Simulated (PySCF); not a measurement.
# Timings for C6H12O: r²SCAN and PBE0

C6H12O (SMILES CCC1OCC1C) has 19 atoms, and is taken here as neutral and with spin multiplicity 1. A run at the PBE0/def2-TZVP level (289 basis functions) needed 49 s in PySCF, on 1 thread of an AMD EPYC. Every run below took under five minutes.

Neighbour distances: C–O 1.42 to 1.43 Å, C–C 1.51 to 1.55 Å, C–H 1.10 to 1.11 Å. Single points, run with PySCF 2.14.0 (with in-house routines). Settings: density fitting. Hardware for each run: 1 thread of an AMD EPYC.
- r²SCAN (6-311G**, 198 functions): 67 s; energy −310.94373 hartree, HOMO–LUMO gap 6.75 eV, dipole 1.77 D
- PBE0 (def2-TZVP, 289 functions; continuum solvent, chloroform): 49 s; energy −310.79848 hartree, HOMO–LUMO gap 8.33 eV, dipole 2.22 D

No ratio is drawn from the two times, since the runs differ in settings.

Each time is the wall time of a single run on a host shared with other jobs, which makes it rough. The results hold for the settings shown, and need not be converged.
